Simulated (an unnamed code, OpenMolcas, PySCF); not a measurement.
Timings for B3H3O3: PBE and more

B3H3O3 has 9 atoms, and is taken here with a charge of +1 and with spin multiplicity 2.

Neighbour distances: B–O 1.35 to 1.40 Å, B–H 1.19 to 1.25 Å. Single points, computed with the unnamed code. Settings: def2-SVP (99 functions); unrestricted. Each run used 1 thread of an Intel Xeon 6975P-C (Granite Rapids).

Method   Energy (hartree)  Correlation energy (hartree)  Wall time  Notes
PBE      −301.31476        –                             4.2 s
r²SCAN   −301.50837        –                             6.6 s
HF       −300.04014        –                             5.1 s
B3LYP    −301.67694        –                             5.4 s
PBE0-D4  −301.31895        –                             3.6 s
ωB97M-V  −301.55623        –                             16 s
MP2      −300.77094        −0.73080                      17 s       6 frozen orbitals

No ratio to PBE is drawn for the higher levels, because of searches for a lower state.

Another geometry was used too. Neighbour distances: B–O 1.37 Å, B–H 1.19 Å. Single point, computed with PySCF 2.14.0. Settings: 6-31G* (90 functions); unrestricted. CCSD(T) (6 frozen orbitals) result: energy −301.03036 hartree, correlation energy −0.77159 hartree.

The T1 diagnostic reaches 0.062, so coupled cluster is less dependable here than usual.

The geometry is the same as just above. Single points, run with OpenMolcas 26.06. Settings: 6-31G* (90 functions); unrestricted. Hardware for each run: 1 thread of an AMD EPYC 7R43 (Zen 3).

Method  Energy (hartree)
PBE     −301.52162
r²SCAN  −301.71747
HF      −300.25879
B3LYP   −301.88497

The CCSD(T)/6-31G* run was launched with:
    OMP_NUM_THREADS=1 python calc.py

Each time is the wall time of a single run on a host shared with other jobs, which makes it rough. The unnamed code was a development build of December 2026, and later builds may differ in speed. Unless noted, its times include a search for a lower state from other starts. The results hold for the settings shown, and need not be converged.
